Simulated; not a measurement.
# Timings for C5H3NO2: HF and r²SCAN

C5H3NO2 (SMILES C#Cc1ncoc1O) has 11 atoms, and is taken here as neutral and with spin multiplicity 1. A run at the r²SCAN-D4/def2-SVP level (127 basis functions) took 2.6 s, on 2 threads of an Intel Xeon at 2.7 GHz. Every run below took under ten seconds.

Neighbour distances include: C–O 1.34 to 1.35 Å, C–N 1.28 to 1.38 Å, C–C 1.20 to 1.41 Å, O–H 0.96 Å. Single points, run with an electronic-structure code. Each run used 2 threads of an Intel Xeon at 2.7 GHz.
- r²SCAN-D4 (def2-SVP, 127 functions; no search from other starts): 2.6 s; energy −396.93307 hartree
- HF (STO-3G, 43 functions): 0.53 s; energy −390.07639 hartree

No ratio is drawn from the two times, since the runs differ in settings.

The r²SCAN-D4/def2-SVP run was launched with `dft run input.yaml --threads 2 --pin off --max-ram 4350MiB --events-out events.jsonl --progress --plain --runs-dir runs`.

Each time is the wall time of a single run on a shared host, where other jobs can slow it. The program was a development build of December 2026, and later builds may differ in speed. Unless noted, its times include a search for a lower state from other starts. The results hold for the settings shown, and need not be converged.
